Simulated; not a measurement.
What PBE and RPA@PBE cost for C10H11ClP2Pt

C10H11ClP2Pt has 25 atoms, and is taken here as neutral and with spin multiplicity 1. A run at the RPA@PBE/def2-SVP level (281 basis functions) needed 41 s, on 6 threads of an AMD EPYC, building on an earlier run.

Neighbour distances include: Pt–Cl 2.44 Å, Pt–P 2.26 Å, C–P 1.73 Å, C–C 1.40 to 1.41 Å. Single points, run with an electronic-structure code. Settings: no search from other starts; core potential; started from an earlier run. Each run used 6 threads of an AMD EPYC.

Method     Basis                      Energy (hartree)  Correlation energy (hartree)  HOMO–LUMO gap (eV)  Wall time  Notes
PBE-D4     def2-SVP (281 functions)   −1648.47505       –                             2.11                12 s
r²SCAN-D4  def2-TZVP (527 functions)  −1649.98536       –                             2.54                47 s
PBE0-D4    def2-SVP (281 functions)   −1648.54440       –                             4.07                20 s
MP2        def2-SVP (281 functions)   −1645.97840       −2.10004                      –                   27 s       25 frozen orbitals
RPA@PBE    def2-SVP (281 functions)   −1646.93573       −3.18785                      –                   41 s       25 frozen orbitals

No ratio to PBE-D4/def2-SVP is drawn for the higher levels, because of different settings or a start from an earlier run.

The RPA@PBE/def2-SVP run was launched with:
    dft run in.yaml --threads 6 --pin off --events-out ev --progress --plain --max-ram 7833MiB

Times are wall-clock times, each measured once on a host shared with other jobs, which makes it rough. The program was a development build of December 2026, and later builds may differ in speed. Results belong to these settings; their convergence is not shown here.
